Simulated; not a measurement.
# Timings for HfN3H6F: r²SCAN and PBE0

HfN3H6F has 11 atoms, and is taken here as neutral and with spin multiplicity 1. A geometry optimisation at the PBE0-D4/def2-TZVP level (200 basis functions) finished in 37 s, on 4 threads of an Arm Neoverse V2. Every run below took under a minute.

Neighbour distances at the start: Hf–F 1.92 Å, Hf–N 2.02 to 2.03 Å, Hf–H 2.54 to 2.56 Å, N–H 1.02 Å. Geometry optimisation, computed with an electronic-structure code. Settings: def2-TZVP (200 functions); core potential. PBE0-D4 took 37 s on 4 threads of an Arm Neoverse V2. Result: energy −315.76444 hartree, dipole 2.04 D.

Another geometry was used too. Neighbour distances: Hf–F 1.92 Å, Hf–N 2.02 to 2.03 Å, Hf–H 2.54 Å, N–H 1.02 to 1.03 Å. Single point, computed with an electronic-structure code. Settings: def2-SVP (118 functions); no search from other starts; core potential. r²SCAN-D4 took 3.3 s on 2 threads of an Arm Neoverse V1. Result: energy −315.59248 hartree, HOMO–LUMO gap 5.04 eV.

The PBE0-D4/def2-TZVP run was launched with `dft run in.yaml --threads 4 --pin off --events-out ev --progress --plain --max-ram 10444MiB`.

Each time is the wall time of a single run on a host shared with other jobs, which makes it rough. The program was a development build of December 2026, and later builds may differ in speed. Unless noted, its times include a search for a lower state from other starts. The results hold for the settings shown, and need not be converged.
